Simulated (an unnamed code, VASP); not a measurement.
In3Ga5P8: PBEsol and HSE06

The system is a periodic cell of composition In3Ga5P8. A run at the HSE06 level (64 atoms, 1×1×1 shifted k mesh) finished in 24 s in the unnamed code, on one NVIDIA GB200 GPU and 8 threads of an Arm Neoverse V2.

Cell: 64 atoms, space group P1, edges of 11.205 Å, angles of 90°, 21.98 Å³ per atom. Single point with forces, populations and analysis of states, run with the unnamed code. Settings: plane waves to 420 eV with PAW; a 1×1×1 shifted k mesh; no spin polarisation; symmetry off. HSE06 took 24 s on one NVIDIA GB200 GPU and 8 threads of an Arm Neoverse V2. Result: gap 2.58 eV, largest force 0.079 eV/Å.

The cell is the same as above. Single point with forces, stress and fields on a grid, run with VASP 6.6.1. Settings: plane waves to 500 eV with PAW (Ga_d, In_d, P); a 1×1×1 shifted k mesh; no spin polarisation; symmetry off; PBEsol. Result: gap 1.65 eV, pressure 0.0 GPa, largest force 0.023 eV/Å.

The HSE06 run was launched with:
    dft run in.yaml --threads 8 --pin off --max-ram 118750MiB --runs-dir r --events-out ev --progress --plain --backend cuda --devices 0, --max-vram 170GiB

Times are wall-clock times, each measured once on a shared host, where other jobs can slow it. Other jobs may have used the GPU too. The times of the unnamed code are those of a development build of December 2026. Gaps are read on the k mesh, which can miss the band edges. The results hold for the settings shown, and need not be converged.
